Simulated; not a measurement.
# Al2SiH5OF at 2 levels of theory: results, times and hardware

Al2SiH5OF (SMILES [F][Al]([SiH3])[O][AlH2]) has 10 atoms, and is taken here as neutral and with spin multiplicity 3, which need not be its ground state. A run at the PBE0/def2-TZVPD level (254 basis functions) finished in 23 s, on 2 threads of an Intel Xeon Platinum 8488C (Sapphire Rapids). Every run below took under a minute.

Neighbour distances include: Al–Si 2.43 Å, Al–F 1.67 Å, Al–O 1.69 to 1.70 Å, Si–H 1.50 Å. Single point, computed with an electronic-structure code. Settings: def2-TZVPD (254 functions); unrestricted. PBE0 took 23 s on 2 threads of an Intel Xeon Platinum 8488C (Sapphire Rapids). Result: energy −951.99767 hartree.

Another geometry was used too. Neighbour distances include: Al–Si 2.40 Å, Al–F 1.66 Å, Al–O 1.68 to 1.70 Å, Si–H 1.47 to 1.48 Å. Single point, computed with an electronic-structure code. Settings: def2-SVP (107 functions); unrestricted; no search from other starts. r²SCAN-D4 took 2.9 s on 2 threads of an Intel Xeon Platinum 8488C (Sapphire Rapids). Result: energy −951.87148 hartree.

The PBE0/def2-TZVPD run was launched with `dft run input.yaml --threads 2 --pin off --max-ram 4350MiB --events-out events.jsonl --progress --plain --runs-dir runs`.

Times are wall-clock times, each measured once on a shared host, where other jobs can slow it. The times of the program are those of a development build of December 2026. Unless noted, its times include a search for a lower state from other starts. The results hold for the settings shown, and need not be converged.
